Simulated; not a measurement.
# CoN2H4 at 10 levels of theory: results, times and hardware

CoN2H4 has 7 atoms, and is taken here as neutral and with spin multiplicity 2. A run at the RPA@PBE/def2-TZVP level (131 basis functions) finished in 3.5 s, on 2 threads of an Intel Xeon 6975P-C (Granite Rapids), building on an earlier run. Every run below took under a minute.

Neighbour distances: Co–N 1.79 Å, N–H 1.01 Å. Single points, run with an electronic-structure code. Settings: def2-TZVP (131 functions); unrestricted; no search from other starts; started from an earlier run. Each run used 2 threads of an Intel Xeon 6975P-C (Granite Rapids).

| Method | Energy (hartree) | Correlation energy (hartree) | Wall time | Notes |
| --- | --- | --- | --- | --- |
| PBE-D4 | −1494.38436 | – | 3.8 s |  |
| revPBE-D4 | −1494.63005 | – | 3.6 s |  |
| B97M-V | −1494.41339 | – | 14 s |  |
| r²SCAN-D4 | −1494.66495 | – | 11 s |  |
| HF | −1492.62874 | – | 3.5 s |  |
| B3LYP-D4 | −1494.78211 | – | 5.5 s |  |
| HSE06-D4 | −1494.35436 | – | 6.0 s |  |
| PBE0-D4 | −1494.36574 | – | 7.0 s |  |
| PBE-QIDH | −1494.14369 | – | 7.5 s | 7 frozen orbitals |
| RPA@PBE | −1493.99655 | −1.55716 | 3.5 s | 7 frozen orbitals |

No ratio to PBE-D4 is drawn for the higher levels, because of a start from an earlier run. ⟨S²⟩ of the unrestricted determinant reaches 1.72, against 0.75 for a pure spin state.

The RPA@PBE run was launched with `dft run in.yaml --threads 2 --pin off --events-out ev --progress --plain --max-ram 4352MiB`.

Times are wall-clock times, each measured once on a host shared with other jobs, which makes it rough. The times of the program are those of a development build of December 2026. Results belong to these settings; their convergence is not shown here.
